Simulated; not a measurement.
# What PBE and MP2 cost for Ca2Te2

Ca2Te2 has 4 atoms, and is taken here as neutral and with spin multiplicity 5, which need not be its ground state. A run at the MP2/def2-TZVP level (172 basis functions) needed 7.0 s, on 4 threads of an Arm Neoverse V2, building on an earlier run.

Neighbour distances: Ca–Te 3.13 Å, Ca–Ca 4.27 Å. Single points, run with an electronic-structure code. Settings: def2-TZVP (172 functions); unrestricted; no search from other starts; core potential; started from an earlier run. Hardware for each run: 4 threads of an Arm Neoverse V2.
- PBE-D4: 4.9 s; energy −1890.82375 hartree
- r²SCAN-D4: 27 s; energy −1891.41791 hartree
- BHLYP-D4: 12 s; energy −1891.20458 hartree
- HSE06-D4: 12 s; energy −1890.93562 hartree
- PBE0-D4: 13 s; energy −1890.95532 hartree
- MP2 (18 frozen orbitals): 7.0 s; energy −1888.90951 hartree, correlation energy −1.25112 hartree

No ratio to PBE-D4 is drawn for the higher levels, because of a start from an earlier run.

The MP2 run was launched with `dft run in.yaml --threads 4 --pin off --events-out ev --progress --plain --max-ram 4787MiB`.

Each time is the wall time of a single run on a shared host, where other jobs can slow it. The program was a development build of December 2026, and later builds may differ in speed. Results belong to these settings; their convergence is not shown here.
